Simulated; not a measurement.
# MgCd2O3 at 2 levels of theory: results, times and hardware

The system is a crystal of composition MgCd2O3. A run at the r²SCAN level (6 atoms, 14×14×14 k mesh) needed 3.8 min, on 1 thread of an Intel Xeon at 2.5 GHz (Skylake/Cascade Lake). Every run below took under five minutes.

Starting cell: 6 atoms, space group Immm, edges of 5.782 Å, angles of 146.5°, 131.8° and 60°, 13.14 Å³ per atom. Relaxation of cell and atoms, computed with an electronic-structure code. Settings: plane waves to 420 eV with PAW; a 4×4×4 k mesh; no spin polarisation. PBE took 35 s on 1 thread of an Intel Xeon at 2.5 GHz (Skylake/Cascade Lake). Result: relaxed volume 12.37 Å³/atom, gap 0.33 eV.

Another cell: 6 atoms, space group Immm, edges of 5.687 Å, angles of 147°, 131.8° and 59.7°, 12.34 Å³ per atom. Single point with forces and stress, computed with an electronic-structure code. Settings: plane waves to 500 eV with PAW; a 14×14×14 k mesh; no spin polarisation. r²SCAN took 3.8 min on 1 thread of an Intel Xeon at 2.5 GHz (Skylake/Cascade Lake). Result: gap 0.87 eV, pressure −5.2 GPa, largest force 0.101 eV/Å.

The r²SCAN run was launched with `dft run input.yaml --threads 1 --pin off --max-ram 2560MiB --backend cpu --events-out ev --progress --plain --runs-dir out`.

Times are wall-clock times, each measured once on a shared host, where other jobs can slow it. The program was a development build of December 2026, and later builds may differ in speed. Gaps are read on the k mesh, which can miss the band edges. The results hold for the settings shown, and need not be converged.
